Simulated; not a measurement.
ZnS2 at 2 levels of theory: results, times and hardware

The system is a crystal of composition ZnS2. A run at the r²SCAN level (3 atoms, 12×12×12 k mesh) took 16 s, on 1 thread of an AMD EPYC 7R43 (Zen 3).

Starting cell: 3 atoms, space group R-3m, edges of 6.605 Å, angles of 29.8°, 21.05 Å³ per atom. Relaxation of cell and atoms, run with an electronic-structure code. Settings: plane waves to 420 eV with PAW; a 7×7×7 k mesh; no spin polarisation. PBE took 26 s on 1 thread of an AMD EPYC 7R43 (Zen 3). Result: relaxed volume 19.51 Å³/atom, no gap.

Another cell: 3 atoms, space group R-3m, edges of 5.060 Å, angles of 44.9°, 19.59 Å³ per atom. Single point with forces and stress, computed with an electronic-structure code. Settings: plane waves to 500 eV with PAW; a 12×12×12 k mesh; no spin polarisation. r²SCAN took 16 s on 1 thread of an AMD EPYC 7R43 (Zen 3). Result: gap 0.12 eV, pressure −2.1 GPa, largest force 0.171 eV/Å.

The r²SCAN run was launched with:
    dft run input.yaml --threads 1 --pin off --max-ram 2560MiB --backend cpu --events-out ev --progress --plain --runs-dir out

Times are wall-clock times, each measured once on a shared host, where other jobs can slow it. The program was a development build of December 2026, and later builds may differ in speed. Gaps are read on the k mesh, which can miss the band edges. The results hold for the settings shown, and need not be converged.
